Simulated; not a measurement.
# AlSi2ClF: results and run times by method

AlSi2ClF has 5 atoms, and is taken here with a charge of +1 and with spin multiplicity 1. A run at the CCSD(T)/def2-SVP level (86 basis functions) finished in 9.6 s, on 1 thread of an AMD EPYC 7R43 (Zen 3). Every run below took under a minute.

Neighbour distances include: Si–Cl 2.44 Å, Al–Cl 2.32 Å, Si–Si 2.37 Å, Al–Si 2.36 Å. Single points, run with an electronic-structure code. Hardware for each run: 1 thread of an AMD EPYC 7R43 (Zen 3).

| Method | Basis | Energy (hartree) | Correlation energy (hartree) | Wall time | Notes |
| --- | --- | --- | --- | --- | --- |
| MP2 | def2-TZVPP (199 functions) | −1379.27690 | −0.69112 | 12 s | 21 frozen orbitals |
| CCSD(T) | def2-SVP (86 functions) | −1378.59127 | −0.58431 | 9.6 s | 21 frozen orbitals |

No cost ratio is given, since the runs differ in settings.

The CCSD(T)/def2-SVP run was launched with `dft run input.yaml --threads 1 --pin off --max-ram 2610MiB --events-out events.jsonl --progress --plain --runs-dir runs`.

Times are wall-clock times, each measured once on a shared host, where other jobs can slow it. The program was a development build of December 2026, and later builds may differ in speed. Unless noted, its times include a search for a lower state from other starts. Results belong to these settings; their convergence is not shown here.
